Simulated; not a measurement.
How long does r²SCAN take for Cu12Al3B?

The system is a crystal of composition Cu12Al3B. A relaxation of cell and atoms at the r²SCAN level (16 atoms, 6×6×6 k mesh) took 6.3 min, on 2 threads of an Arm Neoverse V1. Every run below took under ten minutes.

Starting cell: 16 atoms, space group Pm-3m, edges of 5.697 Å, angles of 90°, 11.56 Å³ per atom. Relaxation of cell and atoms, run with an electronic-structure code. Settings: plane waves to 500 eV with PAW; a 6×6×6 k mesh; no spin polarisation. r²SCAN took 6.3 min on 2 threads of an Arm Neoverse V1. Result: relaxed volume 11.63 Å³/atom, no gap.

Starting cell: 16 atoms, space group Pm-3m, edges of 5.681 Å, angles of 90°, 11.46 Å³ per atom. Relaxation of cell and atoms, run with an electronic-structure code. Settings: plane waves to 420 eV with PAW; a 6×6×6 k mesh; no spin polarisation. PBEsol took 3.0 min on 2 threads of an Arm Neoverse V2. Result: relaxed volume 11.54 Å³/atom, no gap.

The r²SCAN run was launched with:
    dft run input.yaml --threads 2 --pin off --max-ram 5120MiB --backend cpu --events-out ev --progress --plain --runs-dir out

Times are wall-clock times, each measured once on a shared host, where other jobs can slow it. The program was a development build of December 2026, and later builds may differ in speed. Results belong to these settings; their convergence is not shown here.
